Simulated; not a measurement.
# What PBE and CCSD(T) cost for CH3NSSi

CH3NSSi (SMILES N=C=[SiH]S) has 7 atoms, and is taken here as neutral and with spin multiplicity 1. A run at the CCSD(T)/def2-TZVPP level (188 basis functions) took 45 s, on 2 threads of an Arm Neoverse V1. Every run below took under a minute.

Neighbour distances include: Si–S 2.17 Å, Si–C 1.84 Å, C–N 1.18 Å, S–H 1.34 Å. Single points, computed with an electronic-structure code. Settings: def2-TZVPP (188 functions). Hardware for each run: 2 threads of an Arm Neoverse V1.

| Method | Energy (hartree) | Correlation energy (hartree) | HOMO–LUMO gap (eV) | Wall time | Notes |
| --- | --- | --- | --- | --- | --- |
| PBE-D4 | −781.93764 | – | – | 2.0 s |  |
| r²SCAN-D4 | −782.25460 | – | – | 4.0 s |  |
| B3LYP-D4 | −782.40933 | – | – | 2.6 s |  |
| PBE0-D4 | −781.98958 | – | 4.21 | 2.6 s |  |
| ωB97M-V | −782.27976 | – | – | 8.5 s |  |
| CCSD(T) | −781.24252 | −0.71306 | – | 45 s | 12 frozen orbitals |

With matching settings and hardware, r²SCAN-D4 took about 2.0 times as long as PBE-D4, ωB97M-V about 4.3 times and CCSD(T) about 23 times.

The CCSD(T) run was launched with `dft run in.yaml --threads 2 --pin off --events-out ev --progress --plain --max-ram 4352MiB`.

Times are wall-clock times, each measured once on a host shared with other jobs, which makes it rough. The program was a development build of December 2026, and later builds may differ in speed. Unless noted, its times include a search for a lower state from other starts. The results hold for the settings shown, and need not be converged.
